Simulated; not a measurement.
# How long does CCSD(T) take for CBGe?

CBGe has 3 atoms, and is taken here with a charge of +1 and with spin multiplicity 5, which need not be its ground state. A run at the CCSD(T)/cc-pVTZ level (103 basis functions) finished in 34 s, on one NVIDIA H100 GPU and 2 threads of an AMD EPYC 7R13 (Zen 3). Every run below took under a minute.

Neighbour distances: Ge–C 1.91 Å, B–Ge 1.96 Å. Single points, run with an electronic-structure code.

| Method | Basis | Energy (hartree) | Correlation energy (hartree) | Wall time | Hardware | Notes |
| --- | --- | --- | --- | --- | --- | --- |
| PBE | cc-pVTZ (103 functions) | −2138.93677 | – | 8.5 s | 1 × NVIDIA H100 + 2 threads, AMD EPYC 7R13 (Zen 3) | unrestricted |
| r²SCAN | cc-pVTZ (103 functions) | −2139.29700 | – | 7.5 s | 1 × NVIDIA H100 + 2 threads, AMD EPYC 7R13 (Zen 3) | unrestricted |
| HF | cc-pVTZ (103 functions) | −2137.41095 | – | 14 s | 1 thread, AMD EPYC 7R13 (Zen 3) | unrestricted |
| B3LYP | cc-pVTZ (103 functions) | −2139.38168 | – | 7.5 s | 1 × NVIDIA H100 + 2 threads, AMD EPYC 7R13 (Zen 3) | unrestricted |
| PBE0 | cc-pVTZ (103 functions) | −2138.98795 | – | 6.5 s | 1 × NVIDIA H100 + 2 threads, AMD EPYC 7R13 (Zen 3) | unrestricted |
| ωB97M-V | cc-pVTZ (103 functions) | −2139.18945 | – | 7.0 s | 1 × NVIDIA H100 + 2 threads, AMD EPYC 7R13 (Zen 3) | unrestricted |
| B2PLYP | cc-pVTZ (103 functions) | −2138.85856 | – | 8.0 s | 1 × NVIDIA H100 + 2 threads, AMD EPYC 7R13 (Zen 3) | 16 frozen orbitals; unrestricted |
| MP2 | cc-pVDZ (55 functions) | −2137.46065 | −0.15802 | 12 s | 1 thread, Arm Neoverse V1 | 16 frozen orbitals; restricted open-shell |
| RPA@PBE | cc-pVTZ (103 functions) | −2137.79558 | −0.46351 | 10 s | 1 × NVIDIA H100 + 2 threads, AMD EPYC 7R13 (Zen 3) | 16 frozen orbitals; unrestricted |
| CCSD(T) | cc-pVTZ (103 functions) | −2137.64828 | −0.23730 | 34 s | 1 × NVIDIA H100 + 2 threads, AMD EPYC 7R13 (Zen 3) | 16 frozen orbitals; unrestricted |

No ratio to PBE/cc-pVTZ is drawn for the higher levels, because of different hardware or settings or searches for a lower state. ⟨S²⟩ of the unrestricted determinant reaches 6.65, against 6.00 for a pure spin state. The T1 diagnostic reaches 0.086, so coupled cluster is less dependable here than usual.

The CCSD(T)/cc-pVTZ run was launched with `dft run in.yaml --threads 2 --pin off --events-out ev --progress --plain --max-ram 24576MiB --backend cuda --devices 0, --max-vram 18GiB`.

Each time is the wall time of a single run on a shared host, where other jobs can slow it. Other jobs may have used the GPU too. The times of the program are those of a development build of December 2026. Unless noted, its times include a search for a lower state from other starts. Results belong to these settings; their convergence is not shown here.
